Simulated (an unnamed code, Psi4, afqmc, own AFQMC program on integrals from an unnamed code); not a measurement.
# CHClNSi at 14 levels of theory: results, times and hardware

CHClNSi has 5 atoms, and is taken here as neutral and with spin multiplicity 2.

Neighbour distances: Si–Cl 2.05 Å, Si–C 1.85 Å, C–N 1.16 Å, Si–H 1.49 Å. Single points, run with the unnamed code. Settings: unrestricted.

| Method | Basis | Energy (hartree) | Correlation energy (hartree) | Wall time | Hardware | Notes |
| --- | --- | --- | --- | --- | --- | --- |
| PBE | def2-TZVP (142 functions) | −842.75277 | – | 4.5 s | 1 thread, AMD EPYC 7R13 (Zen 3) |  |
| r²SCAN | def2-TZVP (142 functions) | −843.09141 | – | 10 s | 1 thread, AMD EPYC 7R13 (Zen 3) |  |
| B3LYP | def2-TZVP (142 functions) | −843.23339 | – | 6.5 s | 1 thread, AMD EPYC 7R13 (Zen 3) |  |
| PBE0 | def2-TZVP (142 functions) | −842.81316 | – | 6.5 s | 1 thread, AMD EPYC 7R13 (Zen 3) |  |
| ωB97M-V | def2-TZVP (142 functions) | −843.12950 | – | 20 s | 1 thread, AMD EPYC 7R13 (Zen 3) |  |
| B2PLYP | def2-TZVP (142 functions) | −842.87929 | – | 9.5 s | 1 thread, AMD EPYC 7R13 (Zen 3) | 12 frozen orbitals |
| CCSD(T) | def2-TZVPP (160 functions) | −842.07664 | −0.67422 | 14 s | 1 × NVIDIA H100 + 1 thread, AMD EPYC 7R13 (Zen 3) | 12 frozen orbitals |
| CCSD(T) | def2-QZVPP (284 functions) | −842.14895 | −0.72140 | 26 s | 1 × NVIDIA H100 + 1 thread, AMD EPYC 7R13 (Zen 3) | 12 frozen orbitals |

No ratio to PBE/def2-TZVP is drawn for the higher levels, because of different hardware or settings or searches for a lower state. A busy host probably lengthened the runs of CCSD(T)/def2-TZVPP and CCSD(T)/def2-QZVPP.

The geometry is the same as above. Single point, run with afqmc (an in-house AFQMC program). Settings: def2-TZVP (142 functions); unrestricted; 21 correlated electrons; integrals made beforehand. AFQMC/CISD (phaseless, with the CISD trial state; statistical error 0.34 millihartree) result: energy −842.07233 hartree.

Another geometry was used too. Neighbour distances: Si–Cl 2.03 Å, Si–C 1.83 Å, C–N 1.15 Å, Si–H 1.48 Å. Single points, run with Psi4 1.11. Settings: unrestricted.

| Method | Basis | Energy (hartree) | Correlation energy (hartree) | Dipole (D) | Notes |
| --- | --- | --- | --- | --- | --- |
| BLYP | def2-SVP (69 functions) | −842.79830 | – | 2.76 |  |
| TPSS | 6-31G (46 functions) | −843.07330 | – | 2.77 | also forces |
| HF | def2-SVP (69 functions) | −841.02905 | – | 3.07 | also forces |
| PBE0-D3M(BJ) | jun-cc-pV(D+d)Z (95 functions) | −842.78442 | – | 3.02 | density fitting; also forces |
| MP2 | 3ZaPa-NR (192 functions) | −843.80926 | −0.61775 | – | 12 frozen orbitals; DKH3; density fitting; density fitting for correlation |
| CCSD | pcseg-1 (69 functions) | −841.76210 | −0.50261 | – | 12 frozen orbitals |

No ratio to BLYP/def2-SVP is drawn for the higher levels, since the runs differ in hardware or settings.

Neighbour distances at the start: Si–Cl 1.95 Å, Si–C 1.89 Å, C–N 1.22 Å, Si–H 1.51 Å. Geometry optimisation, computed with the unnamed code. Settings: def2-SVP (69 functions); unrestricted. PBE0 took 78 s on one NVIDIA H100 GPU and 1 thread of an AMD EPYC 7R13 (Zen 3). Result: energy −842.44384 hartree, dipole 2.90 D.

A busy host probably lengthened the run of PBE0.

The AFQMC/CISD/def2-TZVP run was launched with `afqmc ham --method phaseless --trial cisd --walkers 600 --populations 10 --least-time 60 --time-step 0.005 --steps-per-block 50 --equilibration-blocks 28 --max-blocks 4000 --target-error 0.00028 --factor-cut 1e-05 --start spin_pure --seed 5813 --release-times 0.24,0.5,1 --release-step 0.02 --release-every 4 --taylor-order 6`.

Each time is the wall time of a single run on a host shared with other jobs, which makes it rough. Other jobs may have used the GPU too. The unnamed code was a development build of December 2026, and later builds may differ in speed. Unless noted, its times include a search for a lower state from other starts. Results belong to these settings; their convergence is not shown here.
